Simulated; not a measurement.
# How long does HSE06 take for C10H2?

The system is a slab of composition C10H2. A run at the HSE06 level (12 atoms, 9×9×1 k mesh) finished in 55 s, on 2 threads of an Intel Xeon Platinum 8488C (Sapphire Rapids). Every run below took under five minutes.

Cell: 12 atoms, edges of 2.525, 2.525 and 25.044 Å, angles of 90°, 90° and 120°. Single points with fields on a grid, computed with an electronic-structure code. Settings: plane waves to 420 eV with PAW; no spin polarisation. Each one ran with 2 threads of an Intel Xeon Platinum 8488C (Sapphire Rapids).

| Method | k mesh | Gap (eV) | Largest force (eV/Å) | Wall time | Notes |
| --- | --- | --- | --- | --- | --- |
| PBE | 18×18×1 | 2.75 | 0.008 | 10 s | also forces |
| HSE06 | 9×9×1 | 3.49 | – | 55 s |  |

No cost ratio is given, since the runs differ in settings.

Another structure of this composition, at the start: 12 atoms, edges of 2.516, 2.516 and 25.010 Å, angles of 90°, 90° and 120°. Relaxation of the atoms, run with an electronic-structure code. Settings: plane waves to 500 eV with PAW (an earlier set); a 15×15×1 k mesh; no spin polarisation. r²SCAN+rVV10 took 1.8 min on 2 threads of an Intel Xeon Platinum 8375C (Ice Lake). Result: gap 3.09 eV.

The HSE06 run was launched with `dft run input.yaml --threads 2 --pin off --max-ram 5120MiB --backend cpu --events-out ev --progress --plain --runs-dir out`.

Each time is the wall time of a single run on a shared host, where other jobs can slow it. The program was a development build of December 2026, and later builds may differ in speed. Gaps lie between the cell's highest filled and lowest empty level on the k mesh. The results hold for the settings shown, and need not be converged.
